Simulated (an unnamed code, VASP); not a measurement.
CaTl2O4: PBEsol and r²SCAN

The system is a crystal of composition CaTl2O4. A relaxation of cell and atoms at the r²SCAN+rVV10 level (7 atoms, 8×8×8 k mesh) took 4.5 min in the unnamed code, on 4 threads of an Arm Neoverse V1.

Starting cell: 7 atoms, space group R3m, edges of 9.726 Å, angles of 21°, 14.78 Å³ per atom. Relaxation of cell and atoms, run with the unnamed code. Settings: plane waves to 500 eV with PAW; an 8×8×8 k mesh; no spin polarisation. r²SCAN+rVV10 took 4.5 min on 4 threads of an Arm Neoverse V1. Result: relaxed volume 13.99 Å³/atom, gap 0.67 eV.

Another cell: 7 atoms, edges of 9.486, 9.453 and 9.494 Å, angles of 21.8°, 22° and 21.7°, 14.72 Å³ per atom. Single point with forces, stress and fields on a grid, computed with VASP 6.6.1. Settings: plane waves to 600 eV with PAW (Ca_sv, O, Tl_d); a 6×6×6 k mesh; no spin polarisation; PBEsol. Result: gap 0.12 eV, pressure 0.3 GPa, largest force 0.021 eV/Å.

The r²SCAN+rVV10 run was launched with:
    dft run input.yaml --threads 4 --pin off --max-ram 4608MiB --backend cpu --events-out ev --progress --plain --runs-dir out

Times are wall-clock times, each measured once on a shared host, where other jobs can slow it. The times of the unnamed code are those of a development build of December 2026. Gaps are read on the k mesh, which can miss the band edges. Results belong to these settings; their convergence is not shown here.
